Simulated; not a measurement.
# The cost of calculations on ZnBSiNH6O

ZnBSiNH6O has 11 atoms, and is taken here as neutral and with spin multiplicity 1. A run at the CCSD(T)/def2-TZVPP level (283 basis functions) took 5.6 min, on 4 threads of an Arm Neoverse V1. Every run below took under ten minutes.

Neighbour distances include: Zn–O 1.93 Å, Zn–N 2.18 Å, Zn–B 2.46 Å, B–Si 2.03 Å. Single points, computed with an electronic-structure code. Hardware for each run: 4 threads of an Arm Neoverse V1.

| Method | Basis | Energy (hartree) | Correlation energy (hartree) | HOMO–LUMO gap (eV) | Dipole (D) | Wall time | Notes |
| --- | --- | --- | --- | --- | --- | --- | --- |
| BLYP-D4 | def2-TZVPP (283 functions) | −2227.53296 | – | 4.71 | – | 2.9 s |  |
| revPBE-D4 | def2-TZVPP (283 functions) | −2227.27234 | – | 4.70 | – | 2.9 s |  |
| B97M-V | def2-TZVPP (283 functions) | −2227.03279 | – | 5.19 | – | 14 s |  |
| r²SCAN-D4 | def2-TZVPP (283 functions) | −2227.35849 | – | 5.16 | 3.09 | 6.5 s | also forces |
| BHLYP-D4 | def2-TZVPP (283 functions) | −2227.36738 | – | 8.84 | – | 5.0 s |  |
| HSE06-D4 | def2-TZVPP (283 functions) | −2226.91564 | – | 6.05 | – | 5.0 s |  |
| PBE0-D4 | def2-TZVPP (283 functions) | −2226.93276 | – | 6.82 | – | 4.8 s |  |
| PBE-QIDH | def2-TZVPP (283 functions) | −2226.57381 | – | – | – | 9.0 s | 17 frozen orbitals |
| MP2 | def2-QZVPP (521 functions) | −2225.71772 | −1.27579 | – | – | 33 s | 17 frozen orbitals |
| RPA@PBE | def2-TZVPP (283 functions) | −2226.07651 | −1.78569 | – | – | 7.5 s | 17 frozen orbitals |
| CCSD(T) | def2-TZVPP (283 functions) | −2225.60895 | −1.22535 | – | – | 5.6 min | 17 frozen orbitals |

On like hardware and at like settings, PBE-QIDH/def2-TZVPP took about 3.2 times as long as BLYP-D4/def2-TZVPP, RPA@PBE/def2-TZVPP about 2.6 times and CCSD(T)/def2-TZVPP about 120 times. No ratio to BLYP-D4/def2-TZVPP is drawn for r²SCAN-D4/def2-TZVPP or MP2/def2-QZVPP, since the runs differ in settings.

The CCSD(T)/def2-TZVPP run was launched with `dft run in.yaml --threads 4 --pin off --events-out ev --progress --plain --max-ram 10444MiB`.

Each time is the wall time of a single run on a host shared with other jobs, which makes it rough. The program was a development build of December 2026, and later builds may differ in speed. Unless noted, its times include a search for a lower state from other starts. The results hold for the settings shown, and need not be converged.
